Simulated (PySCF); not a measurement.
# C3HF2NS: results and run times by method

C3HF2NS (SMILES Fc1cnsc1F) has 8 atoms, and is taken here as neutral and with spin multiplicity 1. A run at the PBE0/def2-SVP level (107 basis functions) needed 3.2 s in PySCF, on 1 thread of an Arm Neoverse V1.

Neighbour distances include: N–S 1.63 Å, C–S 1.72 Å, C–F 1.33 Å, C–N 1.30 Å. NMR calculation, run with PySCF 2.14.0 (with in-house routines). Settings: pcSseg-1 (131 functions); density fitting; continuum solvent, acetonitrile. WP04 took 8.4 s on 1 thread of an Arm Neoverse V1. Result: mean C shielding 10.5 ppm, mean H shielding 23.65 ppm, HOMO–LUMO gap 5.55 eV.

The geometry is the same as above. Single point, run with PySCF 2.14.0 (with in-house routines). Settings: def2-SVP (107 functions); density fitting; continuum solvent, acetonitrile. PBE0 took 3.2 s on 1 thread of an Arm Neoverse V1. Result: energy −766.57445 hartree, HOMO–LUMO gap 6.65 eV, dipole 0.30 D.

Each time is the wall time of a single run on a shared host, where other jobs can slow it. The results hold for the settings shown, and need not be converged.
